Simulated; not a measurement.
# What PBE and CCSD(T) cost for Na8H7

Na8H7 has 15 atoms, and is taken here with a charge of +1 and with spin multiplicity 1. A run at the CCSD(T)/def2-SVP level (155 basis functions) needed 2.8 min, on 4 threads of an Arm Neoverse V2, building on an earlier run.

Neighbour distances: Na–Na 3.09 to 4.14 Å, Na–H 2.00 to 2.44 Å, H–H 0.76 Å. No bond of normal length joins Na8H5 and H2, which come within 2.63 Å. Single points, computed with an electronic-structure code. Settings: no search from other starts; started from an earlier run. Each run used 4 threads of an Arm Neoverse V2.

| Method | Basis | Energy (hartree) | Correlation energy (hartree) | HOMO–LUMO gap (eV) | Wall time | Notes |
| --- | --- | --- | --- | --- | --- | --- |
| PBE-D4 | def2-TZVP (298 functions) | −1301.47215 | – | 1.59 | 8.5 s | also forces |
| r²SCAN-D4 | def2-TZVP (298 functions) | −1302.16411 | – | 1.82 | 16 s |  |
| HSE06-D4 | def2-TZVP (298 functions) | −1301.55357 | – | 1.94 | 13 s |  |
| PBE0-D4 | def2-TZVP (298 functions) | −1301.59681 | – | 2.60 | 12 s |  |
| ωB97M-V | def2-TZVP (298 functions) | −1302.25123 | – | 4.73 | 44 s |  |
| MP2 | def2-TZVP (298 functions) | −1300.25836 | −1.48508 | – | 15 s | 8 frozen orbitals |
| CCSD(T) | def2-SVP (155 functions) | −1298.52749 | −0.22795 | – | 2.8 min | 8 frozen orbitals |

No ratio to PBE-D4/def2-TZVP is drawn for the higher levels, since the runs differ in settings.

The CCSD(T)/def2-SVP run was launched with `dft run in.yaml --threads 4 --pin off --events-out ev --progress --plain --max-ram 4787MiB`.

Times are wall-clock times, each measured once on a host shared with other jobs, which makes it rough. The program was a development build of December 2026, and later builds may differ in speed. The results hold for the settings shown, and need not be converged.
